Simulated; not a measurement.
# Timings for In15GaN16: PBEsol and HSE06

The system is a periodic cell of composition In15GaN16. A run at the HSE06 level (96 atoms, 1×1×1 k mesh) took 65 s, on one NVIDIA GB300 GPU and 8 threads of an Arm Neoverse V2. Every run below took under five minutes.

Cell: 96 atoms, space group P1, edges of 10.540, 12.173 and 11.363 Å, angles of 90°, 15.19 Å³ per atom. Single point with forces, populations and analysis of states, run with an electronic-structure code. Settings: plane waves to 420 eV with PAW; a 1×1×1 k mesh; no spin polarisation. HSE06 took 65 s on one NVIDIA GB300 GPU and 8 threads of an Arm Neoverse V2. Result: gap 0.84 eV, largest force 0.120 eV/Å.

Starting cell: 96 atoms, space group P1, edges of 10.547, 12.179 and 11.365 Å, angles of 90°, 15.21 Å³ per atom. Relaxation of the atoms and part of the cell, computed with an electronic-structure code. Further output: populations. Settings: plane waves to 420 eV with PAW; a 1×1×1 shifted k mesh; no spin polarisation; symmetry off. PBEsol took 14 s on one NVIDIA GB300 GPU and 8 threads of an Arm Neoverse V2. Result: relaxed volume 15.19 Å³/atom, gap 1.25 eV.

The HSE06 run was launched with `dft run in.yaml --threads 8 --pin off --max-ram 76000MiB --runs-dir r --events-out ev --progress --plain --backend cuda --devices 0,`.

Each time is the wall time of a single run on a shared host, where other jobs can slow it. Other jobs may have used the GPU too. The times of the program are those of a development build of December 2026. Gaps are read on the k mesh, which can miss the band edges. The results hold for the settings shown, and need not be converged.
